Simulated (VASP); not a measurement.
# What PBE and r²SCAN cost for CmPt

The system is a crystal of composition CmPt. A run at the r²SCAN level (2 atoms, 10×10×10 k mesh) needed 21 min in VASP, with 1 MPI rank on an AMD EPYC (Zen 5).

Cell: 2 atoms, space group Pm-3m, edges of 3.554 Å, angles of 90°, 22.44 Å³ per atom. Single points, run with VASP 6.6.1. Settings: a 10×10×10 k mesh. Each run used 1 MPI rank on an AMD EPYC (Zen 5).
- LDA (plane waves to 500 eV with PAW (Cm, Pt); spin-polarised; also populations): 2.9 min; no gap, pressure −15.7 GPa, net moment 0.12 μB
- PBE (plane waves to 500 eV with PAW (Cm, Pt); no spin polarisation; also fields on a grid): 76 s; no gap, pressure −12.1 GPa
- r²SCAN (plane waves to 800 eV with PAW (Cm, Pt); spin-polarised; also populations): 21 min; no gap, pressure −2.9 GPa, net moment 1.28 μB

No ratio to PBE is drawn for r²SCAN, since the runs differ in settings. The time of r²SCAN includes a first step with PBE, which took 12 min.

Each step of the r²SCAN run was launched with `mpirun -np 1 vasp_std > vasp.out`.

Times are wall-clock times, each measured once on a shared host, where other jobs can slow it. Some runs may not have reached the lowest state. Results belong to these settings; their convergence is not shown here.
